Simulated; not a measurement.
# How long does r²SCAN take for AlSiO2F?

AlSiO2F has 5 atoms, and is taken here as neutral and with spin multiplicity 1. A run at the r²SCAN-D4/def2-SVP level (78 basis functions) took 2.5 s, on 1 thread of an Arm Neoverse V2. Every run below took under ten seconds.

Neighbour distances: Al–F 1.66 Å, Si–O 1.51 Å, Al–O 1.58 to 1.88 Å. Single points, computed with an electronic-structure code. Hardware for each run: 1 thread of an Arm Neoverse V2.
- r²SCAN-D4 (def2-SVP, 78 functions; no search from other starts): 2.5 s; energy −781.77055 hartree, HOMO–LUMO gap 0.71 eV
- HF (STO-3G, 33 functions): 0.18 s; energy −770.30021 hartree

No cost ratio is given, since the runs differ in settings.

The r²SCAN-D4/def2-SVP run was launched with `dft run input.yaml --threads 1 --pin off --max-ram 2610MiB --events-out events.jsonl --progress --plain --runs-dir runs`.

Each time is the wall time of a single run on a shared host, where other jobs can slow it. The program was a development build of December 2026, and later builds may differ in speed. Unless noted, its times include a search for a lower state from other starts. Results belong to these settings; their convergence is not shown here.
